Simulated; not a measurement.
# The cost of calculations on HfN3H6Cl

HfN3H6Cl has 11 atoms, and is taken here as neutral and with spin multiplicity 3, which need not be its ground state. A run at the PBE0/def2-TZVPD level (254 basis functions) finished in 2.6 min, on 2 threads of an Arm Neoverse V1. Every run below took under five minutes.

Neighbour distances: Hf–Cl 2.40 Å, Hf–N 2.03 Å, N–H 1.02 Å. Single point, run with an electronic-structure code. Settings: def2-TZVPD (254 functions); unrestricted; core potential. PBE0 took 2.6 min on 2 threads of an Arm Neoverse V1. Result: energy −675.82777 hartree.

Another geometry was used too. Neighbour distances: Hf–Cl 2.31 Å, Hf–N 2.01 to 2.03 Å, N–H 1.02 Å. Single point, computed with an electronic-structure code. Settings: def2-SVP (122 functions); unrestricted; no search from other starts; core potential. r²SCAN-D4 took 14 s on 2 threads of an Arm Neoverse V1. Result: energy −675.72378 hartree.

The PBE0/def2-TZVPD run was launched with `dft run input.yaml --threads 2 --pin off --max-ram 5220MiB --events-out events.jsonl --progress --plain --runs-dir runs`.

Each time is the wall time of a single run on a shared host, where other jobs can slow it. The times of the program are those of a development build of December 2026. Unless noted, its times include a search for a lower state from other starts. Results belong to these settings; their convergence is not shown here.
